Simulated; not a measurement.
# How long does CCSD(T) take for ZrH2O2Br2?

ZrH2O2Br2 has 7 atoms, and is taken here as neutral and with spin multiplicity 3, which need not be its ground state. A run at the CCSD(T)/def2-SVP level (133 basis functions) took 5.5 min, on 2 threads of an Arm Neoverse V2.

Neighbour distances: Zr–Br 2.73 Å, Br–Br 2.85 Å, Zr–O 1.91 Å, O–H 0.96 Å. Single points, run with an electronic-structure code. Settings: unrestricted; core potential. Hardware for each run: 2 threads of an Arm Neoverse V2.

| Method | Basis | Energy (hartree) | Correlation energy (hartree) | Wall time | Notes |
| --- | --- | --- | --- | --- | --- |
| MP2 | def2-TZVPP (242 functions) | −5343.87693 | −1.35493 | 48 s | 20 frozen orbitals |
| CCSD(T) | def2-SVP (133 functions) | −5342.78763 | −1.09819 | 5.5 min | 20 frozen orbitals |

No cost ratio is given, since the runs differ in settings.

The CCSD(T)/def2-SVP run was launched with `dft run input.yaml --threads 2 --pin off --max-ram 6090MiB --events-out events.jsonl --progress --plain --runs-dir runs`.

Times are wall-clock times, each measured once on a host shared with other jobs, which makes it rough. The program was a development build of December 2026, and later builds may differ in speed. Unless noted, its times include a search for a lower state from other starts. The results hold for the settings shown, and need not be converged.
